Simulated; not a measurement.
# CH6MgSi at 2 levels of theory: results, times and hardware

CH6MgSi has 9 atoms, and is taken here as neutral and with spin multiplicity 1. A run at the r²SCAN-D4/def2-SVP level (80 basis functions) took 4.2 s, on 1 thread of an Intel Xeon at 2.5 GHz (Skylake/Cascade Lake). Every run below took under ten seconds.

Neighbour distances include: Si–C 1.76 Å, Mg–C 2.54 Å, Si–H 1.46 to 1.47 Å, Mg–H 1.64 to 1.65 Å. Single points, run with an electronic-structure code. Hardware for each run: 1 thread of an Intel Xeon at 2.5 GHz (Skylake/Cascade Lake).
- r²SCAN-D4 (def2-SVP, 80 functions; no search from other starts): 4.2 s; energy −530.90064 hartree
- HF (STO-3G, 29 functions): 0.44 s; energy −523.44118 hartree

No cost ratio is given, since the runs differ in settings.

The r²SCAN-D4/def2-SVP run was launched with `dft run input.yaml --threads 1 --pin off --max-ram 2610MiB --events-out events.jsonl --progress --plain --runs-dir runs`.

Each time is the wall time of a single run on a shared host, where other jobs can slow it. The program was a development build of December 2026, and later builds may differ in speed. Unless noted, its times include a search for a lower state from other starts. Results belong to these settings; their convergence is not shown here.
